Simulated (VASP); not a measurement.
# How long does PBE0 take for BeMo17S35?

The system is a supercell of composition BeMo17S35. A run at the PBE0 level (53 atoms, 1×1×1 k mesh) took 12 min in VASP, on one NVIDIA H100 GPU and 4 MPI ranks on an AMD EPYC 7R13 (Zen 3).

Cell: 53 atoms, edges of 9.367, 9.367 and 12.083 Å, angles of 90°, 90° and 120°, 17.32 Å³ per atom. Single points with forces and stress, run with VASP 6.6.1. Settings: plane waves to 520 eV with PAW (Be, Mo_sv, S); a 1×1×1 k mesh; no spin polarisation.
- PBE (also fields on a grid): 8.6 min with 1 MPI rank on an Intel Xeon; pressure 6.8 GPa, largest force 0.016 eV/Å
- PBE0 (PRECFOCK = Fast): 12 min on one NVIDIA H100 GPU and 4 MPI ranks on an AMD EPYC 7R13 (Zen 3); gap 1.32 eV, pressure 1.6 GPa, largest force 0.602 eV/Å

No ratio is drawn from the two times, since the runs differ in hardware and settings. The time of PBE0 includes a first step with PBE, which took 3.9 min.

Each step of the PBE0 run was launched with `mpirun -np 4 vasp_gam > vasp.out`.

Each time is the wall time of a single run on a shared host, where other jobs can slow it. Other jobs may have used the GPU too. Gaps lie between the cell's highest filled and lowest empty level on the k mesh. The 1×1×1 mesh is coarse, and a denser one would cost more. Results belong to these settings; their convergence is not shown here.
